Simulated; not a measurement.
# The cost of calculations on B63N63S

The system is a supercell of composition B63N63S with a charge of −1 per cell. A run at the HSE06 level (127 atoms, 1×1×1 shifted k mesh) finished in 52 s, on one NVIDIA H100 GPU and 4 threads of an AMD EPYC 7R13 (Zen 3), building on an earlier run.

Cell: 127 atoms, edges of 9.953, 9.953 and 12.991 Å, angles of 90°, 90° and 120°, 8.78 Å³ per atom. Single points with forces, computed with an electronic-structure code. Settings: spin-polarised; total moment held. Hardware for each run: one NVIDIA H100 GPU and 4 threads of an AMD EPYC 7R13 (Zen 3).

| Method | Basis | k mesh | Gap (eV) | Largest force (eV/Å) | Net moment (μB) | Wall time | Notes |
| --- | --- | --- | --- | --- | --- | --- | --- |
| PBE | PAW (an earlier set), 420 eV | 2×2×2 shifted | 0.54 | 0.074 | 1.00 | 23 s | started from an earlier run; also populations, field gradients and analysis of states |
| r²SCAN | PAW (an earlier set), 500 eV | 1×1×1 shifted | 1.11 | 0.249 | 1.00 | 4.7 s |  |
| HSE06 | PAW (an earlier set), 420 eV | 1×1×1 shifted | 1.96 | 0.244 | 1.00 | 52 s | started from an earlier run; also populations, field gradients and analysis of states |

No ratio to PBE is drawn for r²SCAN or HSE06, since the runs differ in settings.

Times are wall-clock times, each measured once on a shared host, where other jobs can slow it. Other jobs may have used the GPU too. The times of the program are those of a development build of December 2026. With spin, its times can include a search for a lower state. Gaps lie between the cell's highest filled and lowest empty level on the k mesh. The 1×1×1 mesh is coarse, and a denser one would cost more. The results hold for the settings shown, and need not be converged.
